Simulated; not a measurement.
What PBE and r²SCAN cost for Mg2Au

The system is a crystal of composition Mg2Au. A relaxation of cell and atoms at the r²SCAN level (12 atoms, 5×7×4 k mesh) needed 3.1 min, on 4 threads of an Intel Xeon Platinum 8488C (Sapphire Rapids).

Starting cell: 12 atoms, space group Pnma, edges of 6.114, 4.520 and 8.256 Å, angles of 90°, 19.01 Å³ per atom. Relaxations of cell and atoms, computed with an electronic-structure code. Settings: no spin polarisation.

Method  Basis                         k mesh  Relaxed volume (Å³/atom)  Gap (eV)  Wall time  Hardware
PBE     PAW, 420 eV                   6×8×6   19.52                     none      15 min     1 thread, Intel Xeon at 2.7 GHz
r²SCAN  PAW (an earlier set), 500 eV  5×7×4   18.96                     none      3.1 min    4 threads, Intel Xeon Platinum 8488C (Sapphire Rapids)

No cost ratio is given, since the runs differ in hardware and settings.

The r²SCAN run was launched with:
    dft run input.yaml --threads 4 --pin off --max-ram 10240MiB --backend cpu --events-out ev --progress --plain --runs-dir out

Each time is the wall time of a single run on a host shared with other jobs, which makes it rough. The times of the program are those of a development build of December 2026. Results belong to these settings; their convergence is not shown here.
